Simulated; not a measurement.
# The cost of calculations on Ti27N27HCl

The system is a slab of composition Ti27N27HCl. A run at the r²SCAN+rVV10 level (56 atoms, 3×3×1 k mesh) took 15 s, on one NVIDIA H100 GPU and 4 threads of an AMD EPYC 7R13 (Zen 3).

Cell: 56 atoms, edges of 8.994, 8.994 and 19.740 Å, angles of 90°. Single points with forces, computed with an electronic-structure code. Settings: a 3×3×1 k mesh; no spin polarisation. Each run used one NVIDIA H100 GPU and 4 threads of an AMD EPYC 7R13 (Zen 3).
- LDA (plane waves to 420 eV with PAW): 6.8 s; no gap, largest force 2.653 eV/Å
- PBEsol (plane waves to 420 eV with PAW): 7.8 s; no gap, largest force 2.574 eV/Å
- r²SCAN+rVV10 (plane waves to 500 eV with PAW): 15 s; no gap, largest force 2.322 eV/Å

No ratio to LDA is drawn for r²SCAN+rVV10, since the runs differ in settings. The forces show that the atoms are well away from equilibrium.

Each time is the wall time of a single run on a host shared with other jobs, which makes it rough. Other jobs may have used the GPU too. The program was a development build of December 2026, and later builds may differ in speed. The results hold for the settings shown, and need not be converged.
